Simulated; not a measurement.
How long does CCSD(T) take for Si2H3O4I3?

Si2H3O4I3 has 12 atoms, and is taken here as neutral and with spin multiplicity 1. A run at the CCSD(T)/def2-TZVPP level finished in 93 s, on one NVIDIA H100 GPU and 2 threads of an AMD EPYC 7R13 (Zen 3). Every run below took under five minutes.

Neighbour distances: Si–I 2.43 to 2.44 Å, Si–O 1.64 to 1.66 Å, O–H 0.96 Å. Single points, computed with an electronic-structure code. Settings: def2-TZVPP; core potential.

Method     Energy (hartree)  Dipole (D)  Wall time  Hardware                                                Notes
LDA        −1769.70841       2.04        2.5 s      8 threads, Intel Xeon Platinum 8488C (Sapphire Rapids)  also forces
PBE-D4     −1774.75206       2.01        3.3 s      8 threads, Intel Xeon Platinum 8488C (Sapphire Rapids)  also forces
B97M-V     −1775.09684       1.92        9.8 s      8 threads, Intel Xeon Platinum 8488C (Sapphire Rapids)  also forces
r²SCAN-D4  −1775.54992       2.06        5.2 s      8 threads, Intel Xeon Platinum 8488C (Sapphire Rapids)  also forces
B3LYP-D4   −1775.73072       1.99        9.1 s      8 threads, Intel Xeon Platinum 8488C (Sapphire Rapids)  also forces
PBE0-D4    −1774.88139       2.00        9.3 s      8 threads, Intel Xeon Platinum 8488C (Sapphire Rapids)  also forces
ωB97M-V    −1775.22777       2.03        17 s       8 threads, Intel Xeon Platinum 8488C (Sapphire Rapids)  also forces
B2PLYP     −1774.46028       –           12 s       8 threads, Intel Xeon Platinum 8488C (Sapphire Rapids)
MP2        −1772.29312       –           10 s       8 threads, Intel Xeon Platinum 8488C (Sapphire Rapids)
CCSD(T)    −1772.28473       –           93 s       1 × NVIDIA H100 + 2 threads, AMD EPYC 7R13 (Zen 3)

On like hardware and at like settings, r²SCAN-D4 took about 1.6 times as long as PBE-D4, and ωB97M-V about 5.0 times. No ratio to PBE-D4 is drawn for B2PLYP, MP2 or CCSD(T), since the runs differ in hardware or settings.

The MP2 run was launched with:
    dft run input.yaml --threads 8 --pin off --max-ram 18432MiB --backend cpu --events-out ev --progress --plain --runs-dir out

Each time is the wall time of a single run on a host shared with other jobs, which makes it rough. Other jobs may have used the GPU too. The times of the program are those of a development build of December 2026. Unless noted, its times include a search for a lower state from other starts. Results belong to these settings; their convergence is not shown here.
